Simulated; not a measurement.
# GaAlSbNH4: results and run times by method

GaAlSbNH4 has 8 atoms, and is taken here as neutral and with spin multiplicity 1. A run at the r²SCAN-D4/def2-SVP level (110 basis functions) took 2.7 s, on 2 threads of an Arm Neoverse V2. Every run below took under ten seconds.

Neighbour distances include: Ga–Sb 3.24 Å, Al–Sb 2.85 Å, Sb–N 2.02 Å, Ga–N 1.95 Å. Single points, computed with an electronic-structure code. Hardware for each run: 2 threads of an Arm Neoverse V2.
- r²SCAN-D4 (def2-SVP, 110 functions; no search from other starts; core potential): 2.7 s; energy −2464.34680 hartree, HOMO–LUMO gap 3.56 eV
- HF (STO-3G, 63 functions): 3.6 s; energy −8447.28558 hartree

No ratio is drawn from the two times, since the runs differ in settings.

The r²SCAN-D4/def2-SVP run was launched with `dft run input.yaml --threads 2 --pin off --max-ram 4350MiB --events-out events.jsonl --progress --plain --runs-dir runs`.

Times are wall-clock times, each measured once on a host shared with other jobs, which makes it rough. The program was a development build of December 2026, and later builds may differ in speed. Unless noted, its times include a search for a lower state from other starts. The results hold for the settings shown, and need not be converged.
